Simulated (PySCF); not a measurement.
# How long does ωB97X take for TbH4?

TbH4 has 5 atoms, and is taken here with a charge of −1 and with spin multiplicity 1. A run at the ωB97X level (53 basis functions) took 1.9 s in PySCF, on 2 threads of an Arm Neoverse V1, building on an earlier run.

Neighbour distances: Tb–H 2.10 Å. Single points with forces, computed with PySCF 2.14.0. Settings: Tb lcecp-1-SVP with ECP54, H def2-SVP (53 functions); density fitting; 8 f electrons in the core, outside the multiplicity; started from an earlier run. Hardware for each run: 2 threads of an Arm Neoverse V1.

| Method | Energy (hartree) | HOMO–LUMO gap (eV) | Wall time |
| --- | --- | --- | --- |
| BP86 | −38.92343 | 4.03 | 1.6 s |
| ωB97X | −38.86413 | 10.02 | 1.9 s |

No cost ratio is given, because of a start from an earlier run.

The ωB97X run was launched with `OMP_NUM_THREADS=2 python run.py`.

Each time is the wall time of a single run on a shared host, where other jobs can slow it. The results hold for the settings shown, and need not be converged.
